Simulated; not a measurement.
# SnPHO: results and run times by method

SnPHO (SMILES [OH+]1[P]=[Sn-]1) has 4 atoms, and is taken here as neutral and with spin multiplicity 1. A run at the CCSD(T)/def2-TZVPP level (137 basis functions) finished in 1.8 min, on 1 thread of an AMD EPYC (Zen 3).

Neighbour distances: Sn–P 2.40 Å, Sn–O 2.39 Å, P–O 1.84 Å, O–H 0.97 Å. Single points, run with an electronic-structure code. Settings: core potential. Each run used 1 thread of an AMD EPYC (Zen 3).
- PBE0 (def2-TZVPD, 148 functions; also forces): 16 s; energy −631.31107 hartree, HOMO–LUMO gap 3.41 eV, dipole 2.35 D
- CCSD(T) (def2-TZVPP, 137 functions; 10 frozen orbitals): 1.8 min; energy −630.28471 hartree, correlation energy −0.73137 hartree

No cost ratio is given, since the runs differ in settings.

Another geometry was used too. Neighbour distances: Sn–P 2.35 Å, Sn–O 2.49 Å, P–O 1.79 Å, O–H 0.96 Å. Single point, computed with an electronic-structure code. Settings: def2-SVP (63 functions); no search from other starts; core potential. r²SCAN-D4 took 5.7 s on 1 thread of an AMD EPYC (Zen 3). Result: energy −631.30895 hartree.

A busy host probably lengthened the run of r²SCAN-D4.

The CCSD(T)/def2-TZVPP run was launched with `dft run input.yaml --threads 1 --pin off --max-ram 2610MiB --events-out events.jsonl --progress --plain --runs-dir runs`.

Times are wall-clock times, each measured once on a shared host, where other jobs can slow it. The times of the program are those of a development build of December 2026. Unless noted, its times include a search for a lower state from other starts. The results hold for the settings shown, and need not be converged.
